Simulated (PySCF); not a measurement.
PbF: results and run times by method

PbF has 2 atoms, and is taken here with a charge of +1 and with spin multiplicity 1. A run at the CAM-B3LYP level (40 basis functions) took 0.70 s in PySCF, on 2 threads of an Arm Neoverse V2, building on an earlier run. Every run below took under ten seconds.

Neighbour distances: Pb–F 2.00 Å. Single points with forces, computed with PySCF 2.14.0. Settings: Pb def2-SVP with ECP60, F def2-SVP (40 functions); density fitting; started from an earlier run. Each one ran with 2 threads of an Arm Neoverse V2.

Method     Energy (hartree)  HOMO–LUMO gap (eV)  Wall time
BP86       −292.53656        4.74                0.60 s
r²SCAN     −292.43317        5.28                0.70 s
CAM-B3LYP  −292.32736        9.21                0.70 s
TPSSh      −292.32467        5.84                0.60 s

No ratio to BP86 is drawn for r²SCAN, CAM-B3LYP or TPSSh, because of a start from an earlier run.

The CAM-B3LYP run was launched with:
    OMP_NUM_THREADS=2 python run.py

Each time is the wall time of a single run on a shared host, where other jobs can slow it. The results hold for the settings shown, and need not be converged.
